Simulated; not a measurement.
# YbCd2Sb2: results and run times by method

The system is a crystal of composition YbCd2Sb2. A relaxation of cell and atoms at the r²SCAN level (5 atoms, 9×9×4 k mesh) needed 32 s, on 8 threads of an Arm Neoverse V2. Every run below took under a minute.

Starting cell: 5 atoms, space group P-3m1, edges of 4.733, 4.733 and 7.629 Å, angles of 90°, 90° and 120°, 29.61 Å³ per atom. Relaxations of cell and atoms, computed with an electronic-structure code. Settings: a 9×9×4 k mesh; no spin polarisation.

| Method | Basis | Relaxed volume (Å³/atom) | Gap (eV) | Wall time | Hardware |
| --- | --- | --- | --- | --- | --- |
| PBE | PAW, 420 eV | 29.09 | none | 16 s | 8 threads, Arm Neoverse V1 |
| PBEsol | PAW, 420 eV | 27.31 | none | 21 s | 8 threads, Arm Neoverse V1 |
| r²SCAN | PAW, 500 eV | 28.45 | none | 32 s | 8 threads, Arm Neoverse V2 |

No ratio to PBE is drawn for r²SCAN, since the runs differ in hardware and settings.

The r²SCAN run was launched with `dft run input.yaml --threads 8 --pin off --max-ram 14336MiB --backend cpu --events-out ev --progress --plain --runs-dir out`.

Each time is the wall time of a single run on a host shared with other jobs, which makes it rough. The times of the program are those of a development build of December 2026. Results belong to these settings; their convergence is not shown here.
